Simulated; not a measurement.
What revPBE and LC-ωPBE cost for CH3BrFGa

CH3BrFGa has 7 atoms, and is taken here with a charge of +1 and with spin multiplicity 2. A run at the LC-ωPBE/def2-TZVPP level (200 basis functions) finished in 9.5 s, on 4 threads of an Intel Xeon Platinum 8581C (Emerald Rapids).

Neighbour distances: Ga–Br 2.28 Å, Ga–F 1.75 Å, Ga–C 1.94 Å, C–H 1.09 Å. Single points, computed with an electronic-structure code. Each run used 4 threads of an Intel Xeon Platinum 8581C (Emerald Rapids).

Method   Basis                         Energy (hartree)  Wall time  Notes
revPBE   ANO-RCC-VTZP (188 functions)  −4689.49909       13 s       restricted open-shell
LC-ωPBE  def2-TZVPP (200 functions)    −4637.85201       9.5 s      unrestricted; also forces

No ratio is drawn from the two times, since the runs differ in settings.

The LC-ωPBE/def2-TZVPP run was launched with:
    dft run in.yaml --threads 4 --pin off --events-out ev --progress --plain --max-ram 10444MiB

Times are wall-clock times, each measured once on a host shared with other jobs, which makes it rough. The program was a development build of December 2026, and later builds may differ in speed. Unless noted, its times include a search for a lower state from other starts. The results hold for the settings shown, and need not be converged.
